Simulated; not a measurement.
What PBE and HSE06 cost for LiGa16O24

The system is a supercell of composition LiGa16O24 with a charge of +1 per cell. A run at the HSE06 level (41 atoms, 1×1×1 shifted k mesh) took 24 s, on 8 threads of an Intel Xeon 6975P-C (Granite Rapids). Every run below took under a minute.

Cell: 41 atoms, edges of 5.399, 10.798 and 10.798 Å, angles of 55.9°, 9.82 Å³ per atom. Single points with forces, computed with an electronic-structure code. Settings: no spin polarisation. Hardware for each run: 8 threads of an Intel Xeon 6975P-C (Granite Rapids).

Method  Basis                         k mesh         Gap (eV)  Largest force (eV/Å)  Wall time
LDA     PAW (an earlier set), 420 eV  1×1×1 shifted  3.51      0.133                 2.2 s
PBE     PAW (an earlier set), 420 eV  2×2×2 shifted  3.59      0.019                 5.2 s
r²SCAN  PAW (an earlier set), 500 eV  1×1×1 shifted  4.24      0.109                 3.7 s
HSE06   PAW (an earlier set), 420 eV  1×1×1 shifted  5.38      0.108                 24 s

On like hardware and at like settings, HSE06 took about 11 times as long as LDA. No ratio to LDA is drawn for r²SCAN, since the runs differ in settings. The gap is 1.87 eV wider with HSE06 than with LDA. At one k point in this cell, the results of HSE06 may be off.

The HSE06 run was launched with:
    dft run input.yaml --threads 8 --pin off --max-ram 18841MiB --backend cpu --events-out ev --progress --plain --runs-dir out

Times are wall-clock times, each measured once on a host shared with other jobs, which makes it rough. The times of the program are those of a development build of December 2026. Gaps lie between the cell's highest filled and lowest empty level on the k mesh. The 1×1×1 and 2×2×2 meshes are coarse, and a denser one would cost more. The results hold for the settings shown, and need not be converged.
